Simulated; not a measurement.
# C4H7InO: results and run times by method

C4H7InO (SMILES C#C[C](C)(O)[InH2]) has 13 atoms, and is taken here as neutral and with spin multiplicity 1. A run at the CCSD(T)/def2-SVP level (131 basis functions) took 54 s, on 4 threads of an AMD EPYC 7571. Every run below took under a minute.

Neighbour distances include: In–C 2.21 Å, C–O 1.44 Å, C–C 1.20 to 1.52 Å, In–H 1.72 to 1.73 Å. Single points, run with an electronic-structure code. Settings: core potential. Each run used 4 threads of an AMD EPYC 7571.

| Method | Basis | Energy (hartree) | Correlation energy (hartree) | HOMO–LUMO gap (eV) | Dipole (D) | Wall time | Notes |
| --- | --- | --- | --- | --- | --- | --- | --- |
| LDA | def2-TZVPP (303 functions) | −419.65164 | – | 3.02 | – | 5.0 s |  |
| BLYP-D4 | def2-TZVPP (303 functions) | −421.86585 | – | 3.04 | – | 11 s |  |
| B97M-V | def2-TZVPP (303 functions) | −421.95981 | – | 3.33 | – | 32 s |  |
| r²SCAN-D4 | def2-TZVPP (303 functions) | −421.91133 | – | 3.57 | 0.99 | 20 s | also forces |
| HSE06-D4 | def2-TZVPP (303 functions) | −421.69022 | – | 4.19 | – | 14 s |  |
| PBE0-D4 | def2-TZVPP (303 functions) | −421.70492 | – | 4.94 | – | 14 s |  |
| ωB97X-V | def2-TZVPP (303 functions) | −421.88054 | – | 8.90 | – | 28 s |  |
| PBE-QIDH | def2-TZVPP (303 functions) | −421.45600 | – | – | – | 26 s | 9 frozen orbitals |
| MP2 | def2-TZVPP (303 functions) | −420.77516 | −1.18093 | – | – | 20 s | 9 frozen orbitals |
| RPA@PBE | def2-TZVPP (303 functions) | −421.36454 | −1.84361 | – | – | 29 s | 9 frozen orbitals |
| CCSD(T) | def2-SVP (131 functions) | −420.21424 | −0.89341 | – | – | 54 s | 9 frozen orbitals |

With matching settings and hardware, PBE-QIDH/def2-TZVPP took about 5.1 times as long as LDA/def2-TZVPP, MP2/def2-TZVPP about 4.0 times and RPA@PBE/def2-TZVPP about 5.7 times. No ratio to LDA/def2-TZVPP is drawn for r²SCAN-D4/def2-TZVPP or CCSD(T)/def2-SVP, since the runs differ in settings.

The CCSD(T)/def2-SVP run was launched with `dft run in.yaml --threads 4 --pin off --events-out ev --progress --plain --max-ram 10444MiB`.

Times are wall-clock times, each measured once on a host shared with other jobs, which makes it rough. The program was a development build of December 2026, and later builds may differ in speed. Unless noted, its times include a search for a lower state from other starts. The results hold for the settings shown, and need not be converged.
